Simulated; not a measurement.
# How long does HSE06 take for NaF?

The system is a periodic cell of composition NaF. A run at the HSE06 level (128 atoms, 1×1×1 k mesh) needed 20 min, on 7 threads of an Arm Neoverse V2.

Cell: 128 atoms, space group P1, edges of 13.096 Å, angles of 60°, 12.41 Å³ per atom. Single points with forces, populations and analysis of states, computed with an electronic-structure code. Settings: plane waves to 420 eV with PAW; a 1×1×1 k mesh; no spin polarisation. Each one ran with 7 threads of an Arm Neoverse V2.
- PBEsol (also stress): 49 s; gap 4.65 eV, largest force 3.528 eV/Å
- HSE06: 20 min; gap 6.81 eV, largest force 3.578 eV/Å

No cost ratio is given, since the runs differ in settings. From PBEsol to HSE06 the gap goes from 4.65 to 6.81 eV. The forces show that the atoms are well away from equilibrium.

Each time is the wall time of a single run on a host shared with other jobs, which makes it rough. The times of the program are those of a development build of December 2026. Gaps are read on the k mesh, which can miss the band edges. Results belong to these settings; their convergence is not shown here.
